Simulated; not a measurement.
# AlSi53: results and run times by method

The system is a supercell of composition AlSi53 with a charge of −1 per cell. A run at the HSE06 level (54 atoms, 1×1×1 shifted k mesh) finished in 17 s, on one NVIDIA H100 GPU and 4 threads of an AMD EPYC 7R13 (Zen 3).

Cell: 54 atoms, edges of 11.525 Å, angles of 60°, 20.04 Å³ per atom. Single points with forces, populations and analysis of states, computed with an electronic-structure code. Settings: a 1×1×1 shifted k mesh; no spin polarisation; symmetry off. Hardware for each run: one NVIDIA H100 GPU and 4 threads of an AMD EPYC 7R13 (Zen 3).

| Method | Basis | Gap (eV) | Largest force (eV/Å) | Wall time |
| --- | --- | --- | --- | --- |
| r²SCAN | PAW, 500 eV | 1.08 | 0.035 | 7.2 s |
| HSE06 | PAW, 420 eV | – | 0.037 | 17 s |

No cost ratio is given, since the runs differ in settings. At one k point in this cell, the results of HSE06 may be off.

The HSE06 run was launched with `dft run in.yaml --threads 4 --pin off --max-ram 42750MiB --runs-dir r --events-out ev --progress --plain --backend cuda --devices 0, --max-vram 37GiB`.

Times are wall-clock times, each measured once on a host shared with other jobs, which makes it rough. Other jobs may have used the GPU too. The program was a development build of December 2026, and later builds may differ in speed. Gaps lie between the cell's highest filled and lowest empty level on the k mesh. The results hold for the settings shown, and need not be converged.
